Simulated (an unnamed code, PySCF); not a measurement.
# The cost of calculations on C5H9NO2

C5H9NO2 (SMILES C=NC1OCCCO1) has 17 atoms, and is taken here as neutral and with spin multiplicity 1. An NMR calculation at the PBE0/pcSseg-1 level (181 basis functions) finished in 43 s in PySCF, on 1 thread of an Arm Neoverse N1.

Neighbour distances: C–O 1.39 to 1.42 Å, C–N 1.25 to 1.45 Å, C–C 1.53 Å, C–H 1.08 to 1.10 Å. NMR calculations with field gradients, run with PySCF 2.14.0 (with in-house routines). Settings: density fitting. Hardware for each run: 1 thread of an Arm Neoverse N1.

| Method | Basis | Mean C shielding (ppm) | Mean H shielding (ppm) | HOMO–LUMO gap (eV) | Wall time | Notes |
| --- | --- | --- | --- | --- | --- | --- |
| PW91 | MINI (49 functions) | 147.8 | 26.19 | 3.28 | 15 s | also a triplet excitation |
| PBE0 | pcSseg-1 (181 functions) | 102.0 | 27.08 | 6.43 | 43 s |  |

No ratio is drawn from the two times, since the runs differ in settings.

Neighbour distances: C–O 1.39 to 1.42 Å, C–N 1.25 to 1.45 Å, C–C 1.53 Å, C–H 1.08 to 1.10 Å. Single point, computed with the unnamed code. Settings: def2-SVP (157 functions); no search from other starts. r²SCAN-D4 result: energy −400.58099 hartree.

The r²SCAN-D4/def2-SVP run was launched with `dft run input.yaml --threads 4 --pin off --max-ram 7830MiB --events-out events.jsonl --progress --plain --runs-dir runs`.

Times are wall-clock times, each measured once on a shared host, where other jobs can slow it. Results belong to these settings; their convergence is not shown here.
